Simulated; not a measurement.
# How long does r²SCAN take for CH5Ga?

CH5Ga has 7 atoms, and is taken here as neutral and with spin multiplicity 1. A run at the r²SCAN-D4/def2-SVP level (71 basis functions) took 1.7 s, on 1 thread of an Arm Neoverse V1.

Neighbour distances: Ga–C 1.96 Å, Ga–H 1.70 Å, C–H 1.11 Å. No bond of normal length joins CH3Ga, H and H, which come within 0.81 Å. Single points, computed with an electronic-structure code. Hardware for each run: 1 thread of an Arm Neoverse V1.
- r²SCAN-D4 (def2-SVP, 71 functions; no search from other starts): 1.7 s; energy −1965.50030 hartree
- HF (STO-3G, 28 functions): 0.16 s; energy −1940.93408 hartree

No cost ratio is given, since the runs differ in settings.

The r²SCAN-D4/def2-SVP run was launched with `dft run input.yaml --threads 1 --pin off --max-ram 2610MiB --events-out events.jsonl --progress --plain --runs-dir runs`.

Times are wall-clock times, each measured once on a shared host, where other jobs can slow it. The times of the program are those of a development build of December 2026. Unless noted, its times include a search for a lower state from other starts. Results belong to these settings; their convergence is not shown here.
